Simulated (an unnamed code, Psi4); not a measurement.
# The cost of calculations on SiSbH3F

SiSbH3F (SMILES [F][Sb][SiH3]) has 6 atoms, and is taken here as neutral and with spin multiplicity 4, which need not be its ground state. A run at the CCSD(T)/def2-SVPD level (103 basis functions) took 4.2 min in the unnamed code, on 1 thread of an Arm Neoverse V1.

Neighbour distances: Si–Sb 2.58 Å, Sb–F 1.93 Å, Si–H 1.49 Å. Single points, computed with the unnamed code. Settings: def2-SVPD (103 functions); unrestricted; core potential. Each one ran with 1 thread of an Arm Neoverse V1.

| Method | Energy (hartree) | Correlation energy (hartree) | Wall time | Notes |
| --- | --- | --- | --- | --- |
| BLYP | −631.03338 | – | 18 s |  |
| PBE | −630.84939 | – | 17 s |  |
| r²SCAN | −631.12469 | – | 45 s |  |
| HF | −629.10154 | – | 7.8 s |  |
| B3LYP | −631.19876 | – | 24 s |  |
| PBE0 | −630.88504 | – | 26 s |  |
| MP2 | −629.50448 | −0.40294 | 8.1 s | 10 frozen orbitals |
| CCSD(T) | −629.55243 | −0.45088 | 4.2 min | 10 frozen orbitals |

No ratio to PBE is drawn for the higher levels, because of different settings or searches for a lower state. MP2 gives 89 % of the correlation energy of CCSD(T).

The geometry is the same as above. Single points, run with Psi4 1.11. Settings: def2-SVPD (103 functions); unrestricted; core potential. Each one ran with 1 thread of an Intel Xeon Platinum 8488C (Sapphire Rapids).

| Method | Energy (hartree) | Dipole (D) | Notes |
| --- | --- | --- | --- |
| ωB97X | −631.10001 | 2.88 |  |
| B2PLYP | −630.61760 | – | 10 frozen orbitals; density fitting for correlation |

The CCSD(T) run was launched with `dft run job.yaml --threads 1 --pin off --max-ram 2610MiB --events-out events.jsonl --progress --plain --runs-dir runs`.

Times are wall-clock times, each measured once on a host shared with other jobs, which makes it rough. The times of the unnamed code are those of a development build of December 2026. Unless noted, its times include a search for a lower state from other starts. The results hold for the settings shown, and need not be converged.
